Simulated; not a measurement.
# How long does MP2 take for Zn7H20Se7?

Zn7H20Se7 has 34 atoms, and is taken here as neutral and with spin multiplicity 1. A run at the MP2/def2-SVP level (541 basis functions) finished in 15 s, on one NVIDIA H100 GPU and 4 threads of an AMD EPYC 7R13 (Zen 3), building on an earlier run.

Neighbour distances: Zn–Se 2.48 to 2.87 Å, Se–H 1.48 to 1.49 Å, Zn–H 1.55 to 1.57 Å, H–H 0.77 Å. No bond of normal length joins Zn7H16Se7, H2 and H2, which come within 2.32 Å. Single points, run with an electronic-structure code. Settings: no search from other starts. Each run used one NVIDIA H100 GPU and 4 threads of an AMD EPYC 7R13 (Zen 3).
- PBE-D4 (def2-TZVP, 792 functions; density fitting; started from an earlier run; also forces): 7.5 s; energy −29274.46560 hartree, HOMO–LUMO gap 3.47 eV, dipole 4.31 D
- r²SCAN-D4 (def2-TZVP, 792 functions; density fitting; started from an earlier run): 7.5 s; energy −29278.70649 hartree, HOMO–LUMO gap 3.87 eV
- HF (STO-3G, 272 functions): 15 s; energy −28926.61086 hartree, HOMO–LUMO gap 4.47 eV
- BHLYP-D4 (def2-TZVP, 792 functions; density fitting; started from an earlier run): 8.0 s; energy −29278.51624 hartree, HOMO–LUMO gap 7.08 eV
- PBE0-D4 (def2-TZVP, 792 functions; density fitting; started from an earlier run): 9.5 s; energy −29275.15454 hartree, HOMO–LUMO gap 5.29 eV
- MP2 (def2-SVP, 541 functions; 126 frozen orbitals; started from an earlier run): 15 s; energy −29255.48415 hartree, correlation energy −3.98901 hartree

No ratio to PBE-D4/def2-TZVP is drawn for the higher levels, since the runs differ in settings.

The MP2/def2-SVP run was launched with `dft run in.yaml --threads 4 --pin off --events-out ev --progress --plain --max-ram 66560MiB --backend cuda --devices 0, --max-vram 37GiB`.

Times are wall-clock times, each measured once on a host shared with other jobs, which makes it rough. Other jobs may have used the GPU too. The program was a development build of December 2026, and later builds may differ in speed. Results belong to these settings; their convergence is not shown here.
